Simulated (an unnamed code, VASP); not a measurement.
# How long does r²SCAN take for Ga2O3?

The system is a crystal of composition Ga2O3. A relaxation of cell and atoms at the r²SCAN+rVV10 level (10 atoms, 6×6×6 k mesh) needed 31 s in the unnamed code, on 4 threads of an Intel Xeon 6975P-C (Granite Rapids).

Starting cell: 10 atoms, space group I4/mmm, edges of 7.901 Å, angles of 144.4°, 144.4° and 51.3°, 16.65 Å³ per atom. Relaxation of cell and atoms, run with the unnamed code. Settings: plane waves to 500 eV with PAW; a 6×6×6 k mesh; no spin polarisation. r²SCAN+rVV10 took 31 s on 4 threads of an Intel Xeon 6975P-C (Granite Rapids). Result: relaxed volume 16.65 Å³/atom, no gap.

The cell is the same as at the start above. Single point with forces and stress, computed with VASP 6.6.1. Settings: plane waves to 600 eV with PAW (Ga_d, O); a 6×6×6 k mesh; no spin polarisation; PBEsol. Result: no gap, pressure 0.3 GPa, largest force 0.475 eV/Å.

The r²SCAN+rVV10 run was launched with `dft run input.yaml --threads 4 --pin off --max-ram 4608MiB --backend cpu --events-out ev --progress --plain --runs-dir out`.

Each time is the wall time of a single run on a shared host, where other jobs can slow it. The times of the unnamed code are those of a development build of December 2026. The results hold for the settings shown, and need not be converged.
